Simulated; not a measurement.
# ScHfRh2 at 2 levels of theory: results, times and hardware

The system is a crystal of composition ScHfRh2. A relaxation of cell and atoms at the r²SCAN level (4 atoms, 12×12×12 k mesh) needed 2.6 min, on 1 thread of an Arm Neoverse V1. Every run below took under five minutes.

Starting cell: 4 atoms, space group Fm-3m, edges of 4.606 Å, angles of 60°, 17.27 Å³ per atom. Relaxations of cell and atoms, computed with an electronic-structure code. Settings: a 12×12×12 k mesh; no spin polarisation.

| Method | Basis | Relaxed volume (Å³/atom) | Gap (eV) | Wall time | Hardware |
| --- | --- | --- | --- | --- | --- |
| PBE | PAW, 420 eV | 17.22 | none | 44 s | 1 thread, Arm Neoverse V2 |
| r²SCAN | PAW, 500 eV | 16.92 | none | 2.6 min | 1 thread, Arm Neoverse V1 |

No ratio is drawn from the two times, since the runs differ in hardware and settings.

The r²SCAN run was launched with `dft run input.yaml --threads 1 --pin off --max-ram 2560MiB --backend cpu --events-out ev --progress --plain --runs-dir out`.

Times are wall-clock times, each measured once on a host shared with other jobs, which makes it rough. The times of the program are those of a development build of December 2026. The results hold for the settings shown, and need not be converged.
